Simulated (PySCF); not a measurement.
# PrH3S3 at 2 levels of theory: results, times and hardware

PrH3S3 has 7 atoms, and is taken here with a charge of +1 and with spin multiplicity 1. A run at the B3LYP level (99 basis functions) took 4.9 s in PySCF, on 2 threads of an AMD EPYC 9R14 (Zen 4), building on an earlier run.

Neighbour distances: Pr–S 2.50 Å, S–H 1.36 Å. Single points with forces, computed with PySCF 2.14.0. Settings: Pr lcecp-2-SVP with ECP47, S def2-SVP, H def2-SVP (99 functions); density fitting; one f electron in the core, outside the multiplicity; started from an earlier run. Each one ran with 2 threads of an AMD EPYC 9R14 (Zen 4).
- M06-L: 7.6 s; energy −1235.15613 hartree, HOMO–LUMO gap 3.78 eV
- B3LYP: 4.9 s; energy −1235.20345 hartree, HOMO–LUMO gap 4.56 eV

No cost ratio is given, because of a start from an earlier run.

The B3LYP run was launched with `OMP_NUM_THREADS=2 python run.py`.

Each time is the wall time of a single run on a shared host, where other jobs can slow it. Results belong to these settings; their convergence is not shown here.
